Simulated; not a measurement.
# Timings for Si19H26O: PBE, RPA@PBE and more

Si19H26O has 46 atoms, and is taken here as neutral and with spin multiplicity 1. A run at the RPA@PBE/def2-SVP level (486 basis functions) needed 6.5 s, on one NVIDIA H100 GPU and 2 threads of an AMD EPYC 7R13 (Zen 3), building on an earlier run. Every run below took under ten seconds.

Neighbour distances: Si–Si 2.35 to 2.38 Å, Si–O 1.57 Å, Si–H 1.51 Å. Single points, run with an electronic-structure code. Settings: no search from other starts. Each one ran with one NVIDIA H100 GPU and 2 threads of an AMD EPYC 7R13 (Zen 3).

| Method | Basis | Energy (hartree) | Correlation energy (hartree) | HOMO–LUMO gap (eV) | Dipole (D) | Wall time | Notes |
| --- | --- | --- | --- | --- | --- | --- | --- |
| BLYP-D4 | def2-TZVP (890 functions) | −5591.66455 | – | 2.39 | – | 7.5 s | density fitting; started from an earlier run |
| PBE-D4 | def2-TZVP (890 functions) | −5588.81376 | – | 2.34 | – | 5.5 s | density fitting; started from an earlier run |
| r²SCAN-D4 | def2-TZVP (890 functions) | −5591.13345 | – | 2.61 | 4.38 | 9.6 s | density fitting; started from an earlier run; also forces |
| HF | 6-31G (308 functions) | −5578.80862 | – | 9.46 | – | 4.7 s |  |
| B3LYP-D4 | 6-31G (308 functions) | −5591.12105 | – | 3.99 | – | 6.0 s |  |
| BHLYP-D4 | def2-TZVP (890 functions) | −5591.68105 | – | 5.99 | – | 8.5 s | density fitting; started from an earlier run |
| PBE0-D4 | def2-TZVP (890 functions) | −5589.34572 | – | 4.13 | 4.56 | 8.6 s | density fitting; started from an earlier run; also forces |
| MP2 | def2-SVP (486 functions) | −5580.06987 | −2.04434 | – | – | 6.0 s | 96 frozen orbitals; started from an earlier run |
| RPA@PBE | def2-SVP (486 functions) | −5581.55726 | −3.77283 | – | – | 6.5 s | 96 frozen orbitals; started from an earlier run |

No ratio to PBE-D4/def2-TZVP is drawn for the higher levels, because of different settings or a start from an earlier run.

The RPA@PBE/def2-SVP run was launched with `dft run in.yaml --threads 2 --pin off --events-out ev --progress --plain --max-ram 22528MiB --backend cuda --devices 0, --max-vram 18GiB`.

Each time is the wall time of a single run on a shared host, where other jobs can slow it. Other jobs may have used the GPU too. The times of the program are those of a development build of December 2026. Results belong to these settings; their convergence is not shown here.
